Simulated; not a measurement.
Timings for CaAu6: PBE, RPA@PBE and more

CaAu6 has 7 atoms, and is taken here as neutral and with spin multiplicity 1. A run at the RPA@PBE/def2-TZVP level (276 basis functions) took 34 s, on 4 threads of an Intel Xeon Platinum 8259CL (Cascade Lake), building on an earlier run. Every run below took under a minute.

Neighbour distances: Au–Au 2.61 to 2.95 Å, Ca–Au 2.80 to 3.06 Å. Single points, run with an electronic-structure code. Settings: def2-TZVP (276 functions); no search from other starts; core potential; started from an earlier run. Each run used 4 threads of an Intel Xeon Platinum 8259CL (Cascade Lake).

Method     Energy (hartree)  Correlation energy (hartree)  HOMO–LUMO gap (eV)  Wall time  Notes
PBE-D4     −1492.37029       –                             1.31                8.5 s
r²SCAN-D4  −1492.64066       –                             1.50                18 s
B3LYP-D4   −1492.64121       –                             2.22                22 s
PBE0-D4    −1492.10373       –                             2.51                22 s
ωB97X-V    −1491.95118       –                             5.71                45 s
MP2        −1488.62175       −2.91119                      –                   24 s       5 frozen orbitals
RPA@PBE    −1489.20667       −3.65813                      –                   34 s       5 frozen orbitals

No ratio to PBE-D4 is drawn for the higher levels, because of a start from an earlier run.

The RPA@PBE run was launched with:
    dft run in.yaml --threads 4 --pin off --events-out ev --progress --plain --max-ram 8704MiB

Times are wall-clock times, each measured once on a host shared with other jobs, which makes it rough. The times of the program are those of a development build of December 2026. The results hold for the settings shown, and need not be converged.
